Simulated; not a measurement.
C2H7GeN at 2 levels of theory: results, times and hardware

C2H7GeN has 11 atoms, and is taken here with a charge of −1 and with spin multiplicity 2. A run at the PBE0-D4/def2-mTZVPP level (133 basis functions) needed 5.5 s, on 4 threads of an Arm Neoverse V1.

Neighbour distances include: Ge–N 1.84 Å, C–N 1.38 Å, C–C 1.33 Å, Ge–H 1.53 to 1.54 Å. Single points, computed with an electronic-structure code. Settings: unrestricted. Hardware for each run: 4 threads of an Arm Neoverse V1.

Method   Basis                        Energy (hartree)  Wall time  Notes
PBE0-D4  def2-mTZVPP (133 functions)  −2211.69573       5.5 s      also forces
ωB97     cc-pVTZ-DK (231 functions)   −2234.15405       19 s       density fitting

No ratio is drawn from the two times, since the runs differ in settings.

The PBE0-D4/def2-mTZVPP run was launched with:
    dft run in.yaml --threads 4 --pin off --events-out ev --progress --plain --max-ram 10444MiB

Times are wall-clock times, each measured once on a host shared with other jobs, which makes it rough. The program was a development build of December 2026, and later builds may differ in speed. Unless noted, its times include a search for a lower state from other starts. Results belong to these settings; their convergence is not shown here.
